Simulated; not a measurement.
WF2 at 10 levels of theory: results, times and hardware

WF2 has 3 atoms, and is taken here as neutral and with spin multiplicity 5, which need not be its ground state. A run at the CCSDT(Q)/def2-SVP level (60 basis functions) took 23 s, on one NVIDIA H100 GPU and 2 threads of an AMD EPYC 7R13 (Zen 3). Every run below took under a minute.

Neighbour distances: W–F 2.11 Å. Single points, computed with an electronic-structure code. Settings: def2-SVP (60 functions); unrestricted; core potential.

Method    Energy (hartree)  Correlation energy (hartree)  Wall time  Hardware                                            Notes
PBE       −266.43563        –                             5.5 s      1 thread, AMD EPYC 7R13 (Zen 3)
r²SCAN    −266.54173        –                             10 s       1 thread, AMD EPYC 7R13 (Zen 3)                     also forces
HF        −265.14773        –                             1.5 s      1 thread, AMD EPYC 7R13 (Zen 3)
B3LYP     −266.60177        –                             2.4 s      1 thread, AMD EPYC 7R13 (Zen 3)
PBE0      −266.38055        –                             3.1 s      1 thread, AMD EPYC 7R13 (Zen 3)                     also forces
r²SCANh   −266.50629        –                             6.0 s      1 thread, AMD EPYC 7R13 (Zen 3)
B2PLYP    −266.23213        –                             3.8 s      1 thread, AMD EPYC 7R13 (Zen 3)                     6 frozen orbitals
RPA@PBE   −265.81458        −0.73791                      8.5 s      1 thread, AMD EPYC 7R13 (Zen 3)                     6 frozen orbitals
CCSD(T)   −265.62367        −0.47594                      21 s       1 thread, AMD EPYC 7R13 (Zen 3)                     6 frozen orbitals; also forces
CCSDT(Q)  −265.62629        −0.47856                      23 s       1 × NVIDIA H100 + 2 threads, AMD EPYC 7R13 (Zen 3)  6 frozen orbitals

No ratio to PBE is drawn for the higher levels, because of different hardware or settings or searches for a lower state. CCSDT(Q) lies 2.62 millihartree below CCSD(T).

The CCSDT(Q) run was launched with:
    dft run in.yaml --threads 2 --pin off --events-out ev --progress --plain --max-ram 24576MiB --backend cuda --devices 0, --max-vram 18GiB

Each time is the wall time of a single run on a shared host, where other jobs can slow it. Other jobs may have used the GPU too. The times of the program are those of a development build of December 2026. Unless noted, its times include a search for a lower state from other starts. The results hold for the settings shown, and need not be converged.
